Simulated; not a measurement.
# The cost of calculations on C2H3ClInN

C2H3ClInN has 8 atoms, and is taken here with a charge of −1 and with spin multiplicity 2. A run at the r²SCAN0/def2-SVP level (101 basis functions) finished in 11 s, on 2 threads of an AMD EPYC 7R13 (Zen 3). Every run below took under a minute.

Neighbour distances: In–Cl 2.32 Å, In–C 2.12 Å, C–N 1.15 Å, C–H 1.09 Å. Single point with forces, computed with an electronic-structure code. Settings: def2-SVP (101 functions); restricted open-shell; density fitting; core potential. r²SCAN0 took 11 s on 2 threads of an AMD EPYC 7R13 (Zen 3). Result: energy −782.81385 hartree.

Another geometry was used too. Neighbour distances: In–Cl 2.46 Å, In–C 2.00 to 2.20 Å, C–N 1.18 Å, C–H 0.93 to 1.16 Å. The geometry need not be a minimum. Single point with forces, computed with an electronic-structure code. Settings: def2-TZVPP (227 functions); unrestricted; core potential. wPBEh took 16 s on 2 threads of an AMD EPYC 7R13 (Zen 3). Result: energy −782.91504 hartree.

The r²SCAN0/def2-SVP run was launched with `dft run in.yaml --threads 2 --pin off --events-out ev --progress --plain --max-ram 22528MiB --backend cpu`.

Times are wall-clock times, each measured once on a shared host, where other jobs can slow it. The program was a development build of December 2026, and later builds may differ in speed. Unless noted, its times include a search for a lower state from other starts. The results hold for the settings shown, and need not be converged.
